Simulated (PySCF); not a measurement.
# C5H12O2Si: results and run times by method

C5H12O2Si (SMILES CCOC1CO[SiH2]C1) has 20 atoms, and is taken here as neutral and with spin multiplicity 1. An NMR calculation at the PBE0/pcSseg-1 level (203 basis functions) finished in 36 s in PySCF, on 1 thread of an Arm Neoverse V1. Every run below took under a minute.

Neighbour distances include: Si–O 1.68 Å, Si–C 1.89 Å, C–O 1.40 to 1.41 Å, C–C 1.51 to 1.54 Å. NMR calculations, run with PySCF 2.14.0 (with in-house routines). Settings: pcSseg-1 (203 functions); density fitting. Hardware for each run: 1 thread of an Arm Neoverse V1.

| Method | Mean C shielding (ppm) | Mean H shielding (ppm) | HOMO–LUMO gap (eV) | Wall time | Notes |
| --- | --- | --- | --- | --- | --- |
| CAM-B3LYP | 131.3 | 28.52 | 10.48 | 48 s |  |
| PBE0 | 134.3 | 28.34 | 7.96 | 36 s | continuum solvent, water |

No ratio is drawn from the two times, since the runs differ in settings.

Times are wall-clock times, each measured once on a host shared with other jobs, which makes it rough. The results hold for the settings shown, and need not be converged.
